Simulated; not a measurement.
# How long does HSE06 take for MnSi47C48?

The system is a supercell of composition MnSi47C48 with a charge of +4 per cell. A run at the HSE06 level (96 atoms, 1×1×1 shifted k mesh) took 35 s, on one NVIDIA GB200 GPU and 8 threads of an Arm Neoverse V2. Every run below took under a minute.

Cell: 96 atoms, edges of 9.234, 10.663 and 10.076 Å, angles of 90°, 10.33 Å³ per atom. Single point with forces, populations and analysis of states, computed with an electronic-structure code. Settings: plane waves to 420 eV with PAW; a 1×1×1 shifted k mesh; spin-polarised; symmetry off. HSE06 took 35 s on one NVIDIA GB200 GPU and 8 threads of an Arm Neoverse V2. Result: largest force 1.037 eV/Å.

At one k point in this cell, the results of HSE06 may be off. The forces show that the atoms are well away from equilibrium.

Starting cell: 96 atoms, edges of 9.234, 10.663 and 10.076 Å, angles of 90°, 10.33 Å³ per atom. Its atoms' positions may differ from those above. Relaxation of the atoms, run with an electronic-structure code. Further output: populations. Settings: plane waves to 420 eV with PAW; a 1×1×1 shifted k mesh; spin-polarised; symmetry off. PBEsol took 5.3 s on one NVIDIA GB200 GPU and 8 threads of an Arm Neoverse V2. Result: gap 0.11 eV, net moment 1.01 μB.

The HSE06 run was launched with `dft run in.yaml --threads 8 --pin off --max-ram 118750MiB --runs-dir r --events-out ev --progress --plain --backend cuda --devices 0, --max-vram 170GiB`.

Each time is the wall time of a single run on a host shared with other jobs, which makes it rough. Other jobs may have used the GPU too. The program was a development build of December 2026, and later builds may differ in speed. With spin, its times can include a search for a lower state. Gaps lie between the cell's highest filled and lowest empty level on the k mesh. The results hold for the settings shown, and need not be converged.
